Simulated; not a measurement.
CH4AlNSi at 6 levels of theory: results, times and hardware

CH4AlNSi has 8 atoms, and is taken here as neutral and with spin multiplicity 1. A run at the CCSD(T)/def2-TZVPP level (202 basis functions) took 23 s, on 2 threads of an Intel Xeon 6975P-C (Granite Rapids).

Neighbour distances include: Al–Si 2.38 Å, Si–N 1.66 Å, Si–C 1.69 Å, Al–N 1.73 Å. Single points, computed with an electronic-structure code. Settings: def2-TZVPP (202 functions). Each one ran with 2 threads of an Intel Xeon 6975P-C (Granite Rapids).

Method     Energy (hartree)  Correlation energy (hartree)  HOMO–LUMO gap (eV)  Wall time  Notes
PBE-D4     −626.77064        –                             –                   2.0 s
r²SCAN-D4  −627.06315        –                             –                   2.7 s
B3LYP-D4   −627.22149        –                             –                   2.1 s
PBE0-D4    −626.81948        –                             4.25                2.5 s
ωB97M-V    −627.09120        –                             –                   5.5 s
CCSD(T)    −626.08713        −0.62498                      –                   23 s       12 frozen orbitals

On like hardware and at like settings, r²SCAN-D4 took about 1.4 times as long as PBE-D4, ωB97M-V about 2.8 times and CCSD(T) about 12 times.

The CCSD(T) run was launched with:
    dft run in.yaml --threads 2 --pin off --events-out ev --progress --plain --max-ram 4352MiB

Each time is the wall time of a single run on a shared host, where other jobs can slow it. The times of the program are those of a development build of December 2026. Unless noted, its times include a search for a lower state from other starts. Results belong to these settings; their convergence is not shown here.
